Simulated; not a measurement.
# Timings for AlSi2ClF: r²SCAN, CCSD(T) and more

AlSi2ClF (SMILES F[Si]1=[Si+][Al]1[Cl]) has 5 atoms, and is taken here with a charge of +1 and with spin multiplicity 1. A run at the CCSD(T)/def2-SVP level (86 basis functions) needed 9.3 s, on 1 thread of an AMD EPYC 7R43 (Zen 3).

Neighbour distances: Al–Cl 2.04 Å, Si–Si 2.13 Å, Al–Si 2.36 to 2.58 Å, Si–F 1.59 Å. Single points, computed with an electronic-structure code. Hardware for each run: 1 thread of an AMD EPYC 7R43 (Zen 3).

| Method | Basis | Energy (hartree) | Correlation energy (hartree) | HOMO–LUMO gap (eV) | Wall time | Notes |
| --- | --- | --- | --- | --- | --- | --- |
| PBE0 | def2-TZVPD (215 functions) | −1380.73237 | – | 3.15 | 20 s | also forces |
| MP2 | def2-TZVPP (199 functions) | −1379.30208 | −0.70490 | – | 11 s | 21 frozen orbitals |
| CCSD(T) | def2-SVP (86 functions) | −1378.60543 | −0.59310 | – | 9.3 s | 21 frozen orbitals |

No ratio to PBE0/def2-TZVPD is drawn for MP2/def2-TZVPP or CCSD(T)/def2-SVP, since the runs differ in settings.

Another geometry was used too. Neighbour distances: Al–Cl 2.01 Å, Si–Si 2.25 Å, Al–Si 2.44 to 2.51 Å, Si–F 1.60 Å. Single point, run with an electronic-structure code. Settings: def2-SVP (86 functions); no search from other starts. r²SCAN-D4 took 4.2 s on 1 thread of an AMD EPYC 7R43 (Zen 3). Result: energy −1380.60326 hartree, HOMO–LUMO gap 1.47 eV.

The CCSD(T)/def2-SVP run was launched with `dft run input.yaml --threads 1 --pin off --max-ram 2610MiB --events-out events.jsonl --progress --plain --runs-dir runs`.

Each time is the wall time of a single run on a host shared with other jobs, which makes it rough. The times of the program are those of a development build of December 2026. Unless noted, its times include a search for a lower state from other starts. Results belong to these settings; their convergence is not shown here.
